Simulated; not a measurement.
# How long does PBE0 take for C8H14OSn?

C8H14OSn has 24 atoms, and is taken here with a charge of +1 and with spin multiplicity 2. A run at the PBE0-D4/def2-TZVP level (413 basis functions) finished in 6.0 s, on one NVIDIA H100 GPU and 2 threads of an AMD EPYC 7R13 (Zen 3).

Neighbour distances include: Sn–O 2.01 Å, Sn–C 2.13 to 2.15 Å, C–O 1.41 Å, C–C 1.34 to 1.52 Å. Single points, computed with an electronic-structure code. Settings: def2-TZVP (413 functions); unrestricted; no search from other starts; density fitting; core potential. Hardware for each run: one NVIDIA H100 GPU and 2 threads of an AMD EPYC 7R13 (Zen 3).
- LDA (started from an earlier run): 4.1 s; energy −598.71991 hartree
- PBE-D4 (started from an earlier run): 4.7 s; energy −602.06460 hartree
- PBE0-D4: 6.0 s; energy −602.09385 hartree

No ratio to PBE-D4 is drawn for PBE0-D4, since the runs differ in settings.

The starting geometry is the same as above. Geometry optimisation, run with an electronic-structure code. Settings: def2-SVP (222 functions); unrestricted; no search from other starts; core potential. r²SCAN-D4 took 2.4 min on one NVIDIA H100 GPU and 2 threads of an AMD EPYC 7R13 (Zen 3). Result: energy −601.96673 hartree.

The PBE0-D4/def2-TZVP run was launched with `dft run in.yaml --threads 2 --pin off --events-out ev --progress --plain --max-ram 32768MiB --backend cuda --devices 0, --max-vram 18GiB`.

Each time is the wall time of a single run on a host shared with other jobs, which makes it rough. Other jobs may have used the GPU too. The program was a development build of December 2026, and later builds may differ in speed. Results belong to these settings; their convergence is not shown here.
